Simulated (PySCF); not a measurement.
# How long does PBE0 take for C5H7PSi?

C5H7PSi (SMILES C#CP=C=C(C)[SiH3]) has 14 atoms, and is taken here as neutral and with spin multiplicity 1. An NMR calculation at the PBE0/pcSseg-1 level (168 basis functions) took 45 s in PySCF, on 1 thread of an Arm Neoverse N1. Every run below took under five minutes.

Neighbour distances include: C–P 1.63 to 1.77 Å, Si–C 1.91 Å, C–C 1.22 to 1.49 Å, Si–H 1.47 to 1.65 Å. TDDFT calculation with polarisability and fields on a grid, run with PySCF 2.14.0 (with in-house routines). Settings: def2-SVPD (204 functions); density fitting. ωB97X-D (5 singlets and 2 triplets) took 61 s on 1 thread of an Arm Neoverse N1. Result: lowest singlet excitation 4.26 eV, HOMO–LUMO gap 8.49 eV.

The geometry is the same as above. NMR calculation with field gradients and fields on a grid, run with PySCF 2.14.0 (with in-house routines). Settings: pcSseg-1 (168 functions); density fitting. PBE0 took 45 s on 1 thread of an Arm Neoverse N1. Result: mean C shielding 63.0 ppm, mean H shielding 27.42 ppm, HOMO–LUMO gap 5.06 eV.

Each time is the wall time of a single run on a shared host, where other jobs can slow it. The results hold for the settings shown, and need not be converged.
